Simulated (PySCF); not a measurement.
# The cost of calculations on C8H6F3O2

C8H6F3O2 (SMILES O=C([O-])C#CC1C(F)CC1C(F)F) has 19 atoms, and is taken here with a charge of −1 and with spin multiplicity 1. An NMR calculation at the PBE0/pcSseg-1 level (251 basis functions) needed 34 s in PySCF, on 2 threads of an AMD EPYC 7B13 (Zen 3). Every run below took under five minutes.

Neighbour distances: C–F 1.36 to 1.39 Å, C–O 1.24 Å, C–C 1.22 to 1.56 Å, C–H 1.10 to 1.11 Å. NMR calculations, computed with PySCF 2.14.0 (with in-house routines). Settings: density fitting. Each run used 2 threads of an AMD EPYC 7B13 (Zen 3).
- PBE0 (pcSseg-1, 251 functions; also field gradients): 34 s; mean C shielding 102.1 ppm, mean H shielding 27.89 ppm, HOMO–LUMO gap 5.93 eV
- WP04 (pcSseg-2, 552 functions): 2.2 min; mean C shielding 86.9 ppm, mean H shielding 28.13 ppm, HOMO–LUMO gap 5.01 eV

No cost ratio is given, since the runs differ in settings.

Times are wall-clock times, each measured once on a host shared with other jobs, which makes it rough. The results hold for the settings shown, and need not be converged.
